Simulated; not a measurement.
# What r²SCAN and CCSD(T) cost for C4H10BFSi

C4H10BFSi (SMILES C[SiH2]CC=CBF) has 17 atoms, and is taken here as neutral and with spin multiplicity 1. A run at the CCSD(T)/def2-SVP level (152 basis functions) took 43 s, on 4 threads of an Arm Neoverse V1. Every run below took under a minute.

Neighbour distances include: Si–C 1.88 to 1.92 Å, B–F 1.33 Å, C–C 1.35 to 1.49 Å, B–C 1.54 Å. Single points, computed with an electronic-structure code. Each one ran with 4 threads of an Arm Neoverse V1.
- PBE0 (def2-SVPD, 227 functions; also forces): 8.1 s; energy −571.94555 hartree, HOMO–LUMO gap 6.17 eV, dipole 2.62 D
- MP2 (def2-TZVPP, 368 functions; 11 frozen orbitals): 13 s; energy −571.67500 hartree, correlation energy −1.14140 hartree
- CCSD(T) (def2-SVP, 152 functions; 11 frozen orbitals): 43 s; energy −571.12845 hartree, correlation energy −1.02206 hartree

No ratio to PBE0/def2-SVPD is drawn for MP2/def2-TZVPP or CCSD(T)/def2-SVP, since the runs differ in settings.

Another geometry was used too. Neighbour distances include: Si–C 1.89 to 1.93 Å, B–F 1.33 Å, C–C 1.34 to 1.47 Å, B–C 1.53 Å. Single point, run with an electronic-structure code. Settings: def2-SVP (152 functions); no search from other starts. r²SCAN-D4 took 2.3 s on 4 threads of an Arm Neoverse V1. Result: energy −572.18914 hartree.

The CCSD(T)/def2-SVP run was launched with `dft run input.yaml --threads 4 --pin off --max-ram 7830MiB --events-out events.jsonl --progress --plain --runs-dir runs`.

Times are wall-clock times, each measured once on a host shared with other jobs, which makes it rough. The program was a development build of December 2026, and later builds may differ in speed. Unless noted, its times include a search for a lower state from other starts. The results hold for the settings shown, and need not be converged.
